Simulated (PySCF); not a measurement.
# Timings for C7H8FPS: WP04 and PBE0

C7H8FPS (SMILES C=CC1=C(C)C=C(F)[PH]1=S) has 18 atoms, and is taken here as neutral and with spin multiplicity 1. An NMR calculation at the PBE0/pcSseg-1 level (224 basis functions) needed 41 s in PySCF, on 1 thread of an Intel Xeon Platinum 8488C (Sapphire Rapids). Every run below took under a minute.

Neighbour distances include: P–S 1.94 Å, C–P 1.83 Å, C–F 1.32 Å, C–C 1.34 to 1.49 Å. NMR calculations, run with PySCF 2.14.0 (with in-house routines). Settings: pcSseg-1 (224 functions); density fitting. Hardware for each run: 1 thread of an Intel Xeon Platinum 8488C (Sapphire Rapids).
- PBE0 (continuum solvent, water): 41 s; mean C shielding 61.6 ppm, mean H shielding 26.27 ppm, HOMO–LUMO gap 4.29 eV
- WP04: 42 s; mean C shielding 50.3 ppm, mean H shielding 27.02 ppm, HOMO–LUMO gap 3.38 eV

No ratio is drawn from the two times, since the runs differ in settings.

Each time is the wall time of a single run on a host shared with other jobs, which makes it rough. The results hold for the settings shown, and need not be converged.
